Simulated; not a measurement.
# Timings for Li5SbS4: PBE and r²SCAN

The system is a crystal of composition Li5SbS4. A run at the r²SCAN level (20 atoms, 4×3×5 k mesh) took 46 s, on 1 thread of an AMD EPYC 9R45 (Zen 5).

Cell: 20 atoms, space group Pmmn, edges of 7.733, 9.291 and 5.636 Å, angles of 90°, 20.24 Å³ per atom. Single points with forces, stress, populations and field gradients, run with an electronic-structure code. Settings: a 4×3×5 k mesh; no spin polarisation. Hardware for each run: 1 thread of an AMD EPYC 9R45 (Zen 5).
- PBE (plane waves to 420 eV with PAW; also fields on a grid): 26 s; gap 1.26 eV, pressure −0.1 GPa, largest force 0.038 eV/Å
- r²SCAN (plane waves to 500 eV with PAW): 46 s; gap 1.46 eV, pressure −0.8 GPa, largest force 0.236 eV/Å

No cost ratio is given, since the runs differ in settings.

The r²SCAN run was launched with `dft run input.yaml --threads 1 --pin off --max-ram 2560MiB --backend cpu --events-out ev --progress --plain --runs-dir out`.

Each time is the wall time of a single run on a shared host, where other jobs can slow it. The times of the program are those of a development build of December 2026. Gaps are read on the k mesh, which can miss the band edges. Results belong to these settings; their convergence is not shown here.
